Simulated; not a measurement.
How long does r²SCAN take for HfH2I2?

The system is a crystal of composition HfH2I2. A run at the r²SCAN level (10 atoms, 6×6×4 k mesh) needed 72 s, on 1 thread of an Intel Xeon Platinum 8488C (Sapphire Rapids). Every run below took under ten minutes.

Starting cell: 10 atoms, space group C2/c, edges of 5.763, 5.763 and 6.820 Å, angles of 93.6°, 93.6° and 80.9°, 22.29 Å³ per atom. Relaxation of cell and atoms, computed with an electronic-structure code. Settings: plane waves to 420 eV with PAW; a 6×6×4 k mesh; no spin polarisation. PBE took 6.9 min on 1 thread of an Intel Xeon Platinum 8488C (Sapphire Rapids). Result: relaxed volume 22.48 Å³/atom, gap 1.01 eV.

Another cell: 10 atoms, space group C2/c, edges of 5.799, 5.799 and 6.793 Å, angles of 94.9°, 94.9° and 82.1°, 22.48 Å³ per atom. Single point with forces and stress, computed with an electronic-structure code. Settings: plane waves to 500 eV with PAW; a 6×6×4 k mesh; no spin polarisation. r²SCAN took 72 s on 1 thread of an Intel Xeon Platinum 8488C (Sapphire Rapids). Result: gap 1.26 eV, pressure −0.6 GPa, largest force 0.114 eV/Å.

The r²SCAN run was launched with:
    dft run input.yaml --threads 1 --pin off --max-ram 2560MiB --backend cpu --events-out ev --progress --plain --runs-dir out

Each time is the wall time of a single run on a host shared with other jobs, which makes it rough. The times of the program are those of a development build of December 2026. Gaps are read on the k mesh, which can miss the band edges. The results hold for the settings shown, and need not be converged.
